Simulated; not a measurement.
# The cost of calculations on B2H4O2F2

B2H4O2F2 (SMILES [OH2+][BH-](F)[O+]=[BH-]F) has 10 atoms, and is taken here as neutral and with spin multiplicity 1. A run at the r²SCAN-D4/def2-SVP level (104 basis functions) took 1.9 s, on 2 threads of an Arm Neoverse V2. Every run below took under ten seconds.

Neighbour distances: B–F 1.34 to 1.36 Å, B–O 1.31 to 1.82 Å, O–H 0.97 Å, B–H 1.17 to 1.18 Å. Single points, run with an electronic-structure code. Hardware for each run: 2 threads of an Arm Neoverse V2.

| Method | Basis | Energy (hartree) | HOMO–LUMO gap (eV) | Wall time | Notes |
| --- | --- | --- | --- | --- | --- |
| r²SCAN-D4 | def2-SVP (104 functions) | −401.94931 | 7.94 | 1.9 s | no search from other starts |
| HF | STO-3G (34 functions) | −395.04267 | – | 0.14 s |  |

No cost ratio is given, since the runs differ in settings.

The r²SCAN-D4/def2-SVP run was launched with `dft run input.yaml --threads 2 --pin off --max-ram 5220MiB --events-out events.jsonl --progress --plain --runs-dir runs`.

Times are wall-clock times, each measured once on a host shared with other jobs, which makes it rough. The program was a development build of December 2026, and later builds may differ in speed. Unless noted, its times include a search for a lower state from other starts. Results belong to these settings; their convergence is not shown here.
